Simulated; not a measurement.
# How long does CCSD(T) take for C2H6N2Si?

C2H6N2Si (SMILES C[SiH]1N=C1N) has 11 atoms, and is taken here as neutral and with spin multiplicity 1. A run at the CCSD(T)/def2-TZVPP level (250 basis functions) needed 2.1 min, on 4 threads of an Arm Neoverse V1.

Neighbour distances include: Si–N 1.76 Å, Si–C 1.78 to 1.86 Å, C–N 1.30 to 1.34 Å, Si–H 1.48 Å. Single points, run with an electronic-structure code. Each one ran with 4 threads of an Arm Neoverse V1.

| Method | Basis | Energy (hartree) | Correlation energy (hartree) | HOMO–LUMO gap (eV) | Dipole (D) | Wall time | Notes |
| --- | --- | --- | --- | --- | --- | --- | --- |
| PBE-D4 | def2-TZVPP (250 functions) | −478.51011 | – | 4.50 | 2.72 | 2.9 s | also forces |
| r²SCAN-D4 | def2-TZVPP (250 functions) | −478.75313 | – | 5.00 | 2.77 | 4.6 s | also forces |
| B3LYP-D4 | def2-TZVPP (250 functions) | −478.92114 | – | 6.14 | 2.80 | 4.1 s | also forces |
| PBE0-D4 | def2-TZVPP (250 functions) | −478.54692 | – | 6.58 | – | 2.7 s |  |
| ωB97X-V | def2-TZVPP (250 functions) | −478.77831 | – | 10.90 | – | 7.0 s |  |
| B2PLYP | def2-TZVPP (250 functions) | −478.60586 | – | – | – | 4.8 s | 9 frozen orbitals |
| MP2 | def2-QZVPP (478 functions) | −478.05274 | −0.91507 | – | – | 20 s | 9 frozen orbitals |
| CCSD(T) | def2-TZVPP (250 functions) | −478.04817 | −0.92865 | – | – | 2.1 min | 9 frozen orbitals |

With matching settings and hardware, r²SCAN-D4/def2-TZVPP took about 1.6 times as long as PBE-D4/def2-TZVPP, and B3LYP-D4/def2-TZVPP about 1.4 times. No ratio to PBE-D4/def2-TZVPP is drawn for the other higher levels, since the runs differ in settings.

The CCSD(T)/def2-TZVPP run was launched with `dft run in.yaml --threads 4 --pin off --events-out ev --progress --plain --max-ram 10444MiB`.

Each time is the wall time of a single run on a host shared with other jobs, which makes it rough. The program was a development build of December 2026, and later builds may differ in speed. Unless noted, its times include a search for a lower state from other starts. The results hold for the settings shown, and need not be converged.
